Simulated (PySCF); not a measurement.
# How long does PBE0 take for C4H12N2OSi2?

C4H12N2OSi2 (SMILES CC(=O)N[SiH]1CC[SiH2]N1) has 21 atoms, and is taken here as neutral and with spin multiplicity 1. An NMR calculation at the PBE0/pcSseg-1 level (227 basis functions) finished in 46 s in PySCF, on 1 thread of an Arm Neoverse V1. Every run below took under a minute.

Neighbour distances include: Si–N 1.73 to 1.78 Å, Si–C 1.89 to 1.90 Å, C–O 1.22 Å, C–N 1.36 Å. NMR calculations, computed with PySCF 2.14.0 (with in-house routines). Settings: pcSseg-1 (227 functions); density fitting. Each one ran with 1 thread of an Arm Neoverse V1.
- PBE0 (continuum solvent, benzene): 46 s; mean C shielding 130.1 ppm, mean H shielding 28.69 ppm, HOMO–LUMO gap 7.56 eV
- WP04: 43 s; mean C shielding 116.8 ppm, mean H shielding 29.29 ppm, HOMO–LUMO gap 6.39 eV

No ratio is drawn from the two times, since the runs differ in settings.

Each time is the wall time of a single run on a shared host, where other jobs can slow it. Results belong to these settings; their convergence is not shown here.
